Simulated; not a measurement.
# What HF and r²SCAN cost for GaAlSnH3

GaAlSnH3 (SMILES [Ga][Al][Sn].[H].[H].[H]) has 6 atoms, and is taken here as neutral and with spin multiplicity 2. A run at the r²SCAN-D4/def2-SVP level (91 basis functions) needed 2.5 s, on 2 threads of an Intel Xeon 6975P-C (Granite Rapids). Every run below took under a minute.

Neighbour distances: Al–Sn 2.72 Å, Ga–Al 2.77 Å. No bond of normal length joins GaAlSn, H, H and H, which come within 2.17 Å. Single points, computed with an electronic-structure code. Settings: unrestricted. Each one ran with 2 threads of an Intel Xeon 6975P-C (Granite Rapids).
- r²SCAN-D4 (def2-SVP, 91 functions; no search from other starts; core potential): 2.5 s; energy −2382.97206 hartree
- HF (STO-3G, 57 functions): 31 s; energy −8104.73477 hartree

No cost ratio is given, since the runs differ in settings. ⟨S²⟩ of the unrestricted determinant reaches 2.93, against 0.75 for a pure spin state.

The r²SCAN-D4/def2-SVP run was launched with `dft run input.yaml --threads 2 --pin off --max-ram 4350MiB --events-out events.jsonl --progress --plain --runs-dir runs`.

Times are wall-clock times, each measured once on a shared host, where other jobs can slow it. The program was a development build of December 2026, and later builds may differ in speed. Unless noted, its times include a search for a lower state from other starts. The results hold for the settings shown, and need not be converged.
